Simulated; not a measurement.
Ga49O72: results and run times by method

The system is a supercell of composition Ga49O72 with a charge of +1 per cell. A run at the HSE06 level (121 atoms, 1×1×1 shifted k mesh) finished in 55 s, on one NVIDIA GB200 GPU and 8 threads of an Arm Neoverse V2. Every run below took under a minute.

Cell: 121 atoms, edges of 12.277, 9.142 and 11.621 Å, angles of 90°, 103.7° and 90°, 10.47 Å³ per atom. Single point with forces, populations and analysis of states, run with an electronic-structure code. Settings: plane waves to 420 eV with PAW; a 1×1×1 shifted k mesh; no spin polarisation; symmetry off. HSE06 took 55 s on one NVIDIA GB200 GPU and 8 threads of an Arm Neoverse V2. Result: gap 0.98 eV, largest force 0.245 eV/Å.

At one k point in this cell, the results of HSE06 may be off.

Starting cell: 121 atoms, edges of 12.277, 9.142 and 11.621 Å, angles of 90°, 103.7° and 90°, 10.47 Å³ per atom. Its atoms' positions may differ from those above. Relaxation of the atoms, computed with an electronic-structure code. Further output: populations. Settings: plane waves to 420 eV with PAW; a 1×1×1 shifted k mesh; no spin polarisation; symmetry off. PBEsol took 12 s on one NVIDIA GB200 GPU and 8 threads of an Arm Neoverse V2. Result: gap 0.81 eV.

The HSE06 run was launched with:
    dft run in.yaml --threads 8 --pin off --max-ram 118750MiB --runs-dir r --events-out ev --progress --plain --backend cuda --devices 0, --max-vram 170GiB

Times are wall-clock times, each measured once on a host shared with other jobs, which makes it rough. Other jobs may have used the GPU too. The program was a development build of December 2026, and later builds may differ in speed. Gaps lie between the cell's highest filled and lowest empty level on the k mesh. Results belong to these settings; their convergence is not shown here.
